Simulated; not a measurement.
# C8H8Ni: results and run times by method

C8H8Ni has 17 atoms, and is taken here with a charge of +1 and with spin multiplicity 2. A run at the MP2/def2-QZVPP level (796 basis functions) took 3.4 min, on one NVIDIA H100 GPU and 4 threads of an AMD EPYC 7R13 (Zen 3). Every run below took under five minutes.

Neighbour distances: Ni–C 1.90 to 2.12 Å, C–C 1.42 Å, C–H 1.08 Å. Single points, computed with an electronic-structure code. Settings: unrestricted. Hardware for each run: one NVIDIA H100 GPU and 4 threads of an AMD EPYC 7R13 (Zen 3).

| Method | Basis | Energy (hartree) | Correlation energy (hartree) | Wall time | Notes |
| --- | --- | --- | --- | --- | --- |
| PBE-D4 | def2-TZVPP (424 functions) | −1817.17787 | – | 20 s |  |
| r²SCAN-D4 | def2-TZVPP (424 functions) | −1817.60630 | – | 19 s |  |
| B3LYP-D4 | def2-TZVPP (424 functions) | −1817.82720 | – | 23 s |  |
| PBE0-D4 | def2-TZVPP (424 functions) | −1817.16353 | – | 16 s |  |
| ωB97M-V | def2-TZVPP (424 functions) | −1817.54157 | – | 35 s |  |
| B2PLYP | def2-TZVPP (424 functions) | −1817.31369 | – | 85 s | 13 frozen orbitals |
| MP2 | def2-TZVPP (424 functions) | −1816.16928 | −2.03731 | 63 s | 13 frozen orbitals |
| MP2 | def2-QZVPP (796 functions) | −1816.33450 | −2.15755 | 3.4 min | 13 frozen orbitals |

No ratio to PBE-D4/def2-TZVPP is drawn for the higher levels, because of different settings or searches for a lower state. ⟨S²⟩ of the unrestricted determinant reaches 1.54, against 0.75 for a pure spin state.

The MP2/def2-QZVPP run was launched with `dft run in.yaml --threads 4 --pin off --events-out ev --progress --plain --max-ram 66560MiB --backend cuda --devices 0, --max-vram 37GiB`.

Each time is the wall time of a single run on a host shared with other jobs, which makes it rough. Other jobs may have used the GPU too. The times of the program are those of a development build of December 2026. Unless noted, its times include a search for a lower state from other starts. Results belong to these settings; their convergence is not shown here.
